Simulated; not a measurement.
# What PBE and HSE06 cost for Hf4Si4CO16

The system is a supercell of composition Hf4Si4CO16. A run at the HSE06 level (25 atoms, 1×1×1 shifted k mesh) took 20 s, on 8 threads of an AMD EPYC 7R43 (Zen 3). Every run below took under a minute.

Cell: 25 atoms, edges of 6.647, 6.647 and 6.015 Å, angles of 90°, 10.63 Å³ per atom. Single points with forces, run with an electronic-structure code. Settings: no spin polarisation. Hardware for each run: 8 threads of an AMD EPYC 7R43 (Zen 3).

| Method | Basis | k mesh | Gap (eV) | Largest force (eV/Å) | Wall time |
| --- | --- | --- | --- | --- | --- |
| PBE | PAW (an earlier set), 420 eV | 2×2×2 shifted | 1.73 | 0.093 | 4.3 s |
| r²SCAN | PAW (an earlier set), 500 eV | 1×1×1 shifted | 2.12 | 0.405 | 3.1 s |
| HSE06 | PAW (an earlier set), 420 eV | 1×1×1 shifted | 3.37 | 0.967 | 20 s |

No ratio to PBE is drawn for r²SCAN or HSE06, since the runs differ in settings.

The HSE06 run was launched with `dft run input.yaml --threads 8 --pin off --max-ram 18841MiB --backend cpu --events-out ev --progress --plain --runs-dir out`.

Times are wall-clock times, each measured once on a shared host, where other jobs can slow it. The times of the program are those of a development build of December 2026. Gaps lie between the cell's highest filled and lowest empty level on the k mesh. The 1×1×1 mesh is coarse, and a denser one would cost more. Results belong to these settings; their convergence is not shown here.
